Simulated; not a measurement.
# How long does CCSD(T) take for C5H7BOS?

C5H7BOS (SMILES Bc1ccc(OC)s1) has 15 atoms, and is taken here as neutral and with spin multiplicity 1. A run at the CCSD(T)/def2-SVP level (151 basis functions) needed 86 s, on 2 threads of an Arm Neoverse V1. Every run below took under five minutes.

Neighbour distances include: C–S 1.74 to 1.76 Å, C–O 1.33 to 1.42 Å, C–C 1.39 to 1.40 Å, B–C 1.51 Å. Single points, run with an electronic-structure code. Each run used 2 threads of an Arm Neoverse V1.

| Method | Basis | Energy (hartree) | Correlation energy (hartree) | Wall time | Notes |
| --- | --- | --- | --- | --- | --- |
| MP2 | def2-TZVPP (357 functions) | −691.88807 | −1.31372 | 28 s | 12 frozen orbitals |
| CCSD(T) | def2-SVP (151 functions) | −691.26469 | −1.16169 | 86 s | 12 frozen orbitals |

No cost ratio is given, since the runs differ in settings.

Another geometry was used too. Neighbour distances include: C–S 1.72 to 1.76 Å, C–O 1.35 to 1.41 Å, C–C 1.37 to 1.40 Å, B–C 1.51 Å. Single point, computed with an electronic-structure code. Settings: def2-SVP (151 functions); no search from other starts. r²SCAN-D4 took 4.2 s on 2 threads of an Arm Neoverse V1. Result: energy −692.43704 hartree, HOMO–LUMO gap 3.51 eV.

The CCSD(T)/def2-SVP run was launched with `dft run input.yaml --threads 2 --pin off --max-ram 5220MiB --events-out events.jsonl --progress --plain --runs-dir runs`.

Each time is the wall time of a single run on a host shared with other jobs, which makes it rough. The times of the program are those of a development build of December 2026. Unless noted, its times include a search for a lower state from other starts. The results hold for the settings shown, and need not be converged.
